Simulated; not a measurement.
# Tl2F at 3 levels of theory: results, times and hardware

Tl2F has 3 atoms, and is taken here with a charge of −1 and with spin multiplicity 1. A run at the PBE0-D4/def2-TZVPD level (152 basis functions) needed 1.7 s, on 4 threads of an Arm Neoverse V2, building on an earlier run.

Neighbour distances: Tl–Tl 3.36 Å, Tl–F 2.32 Å. Single points, run with an electronic-structure code. Settings: def2-TZVPD (152 functions); no search from other starts; core potential; started from an earlier run. Each one ran with 4 threads of an Arm Neoverse V2.

| Method | Energy (hartree) | HOMO–LUMO gap (eV) | Wall time |
| --- | --- | --- | --- |
| PBE-D4 | −445.00253 | 0.07 | 1.1 s |
| r²SCAN-D4 | −445.13359 | 0.33 | 2.5 s |
| PBE0-D4 | −444.91504 | 1.15 | 1.7 s |

No ratio to PBE-D4 is drawn for r²SCAN-D4 or PBE0-D4, because of a start from an earlier run. The highest filled level lies above zero in at least one run, where the extra charge is then held only by the finite basis.

The PBE0-D4 run was launched with `dft run in.yaml --threads 4 --pin off --events-out ev --progress --plain --max-ram 3916MiB`.

Each time is the wall time of a single run on a shared host, where other jobs can slow it. The program was a development build of December 2026, and later builds may differ in speed. The results hold for the settings shown, and need not be converged.
